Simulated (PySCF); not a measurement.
# How long does ωB97X take for LaH8O4?

LaH8O4 has 13 atoms, and is taken here with a charge of +3 and with spin multiplicity 1. A run at the ωB97X level (129 basis functions) took 10 s in PySCF, on 2 threads of an Arm Neoverse V2, building on an earlier run. Every run below took under a minute.

Neighbour distances: La–O 2.43 Å, O–H 0.98 Å. Single points with forces, run with PySCF 2.14.0. Settings: La lcecp-1-SVP with ECP46, O def2-SVP, H def2-SVP (129 functions); density fitting; started from an earlier run. Hardware for each run: 2 threads of an Arm Neoverse V2.

| Method | Energy (hartree) | HOMO–LUMO gap (eV) | Wall time |
| --- | --- | --- | --- |
| BLYP | −336.02622 | 5.87 | 8.2 s |
| revPBE | −336.06273 | 5.92 | 8.1 s |
| r²SCAN | −335.98184 | 6.60 | 13 s |
| ωB97X | −336.05639 | 13.40 | 10 s |

No ratio to BLYP is drawn for r²SCAN or ωB97X, because of a start from an earlier run.

The ωB97X run was launched with `OMP_NUM_THREADS=2 python run.py`.

Times are wall-clock times, each measured once on a host shared with other jobs, which makes it rough. The results hold for the settings shown, and need not be converged.
